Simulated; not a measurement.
# PbSnO3: results and run times by method

The system is a crystal of composition PbSnO3. A run at the r²SCAN level (10 atoms, 12×12×2 k mesh) finished in 22 s, on 1 thread of an Intel Xeon 6975P-C (Granite Rapids). Every run below took under a minute.

Starting cell: 10 atoms, space group P6_3/mmc, edges of 3.782, 3.782 and 13.201 Å, angles of 90°, 90° and 120°, 16.35 Å³ per atom. Relaxation of cell and atoms, computed with an electronic-structure code. Settings: plane waves to 420 eV with PAW; a 12×12×2 k mesh; no spin polarisation. PBE took 49 s on 1 thread of an Intel Xeon 6975P-C (Granite Rapids). Result: relaxed volume 16.39 Å³/atom, gap 0.65 eV.

Another cell: 10 atoms, space group P6_3/mmc, edges of 3.788, 3.788 and 13.193 Å, angles of 90°, 90° and 120°, 16.39 Å³ per atom. Single point with forces and stress, computed with an electronic-structure code. Settings: plane waves to 500 eV with PAW; a 12×12×2 k mesh; no spin polarisation. r²SCAN took 22 s on 1 thread of an Intel Xeon 6975P-C (Granite Rapids). Result: gap 0.91 eV, pressure −4.4 GPa, largest force 0.381 eV/Å.

The r²SCAN run was launched with `dft run input.yaml --threads 1 --pin off --max-ram 2560MiB --backend cpu --events-out ev --progress --plain --runs-dir out`.

Each time is the wall time of a single run on a shared host, where other jobs can slow it. The program was a development build of December 2026, and later builds may differ in speed. Gaps are read on the k mesh, which can miss the band edges. The results hold for the settings shown, and need not be converged.
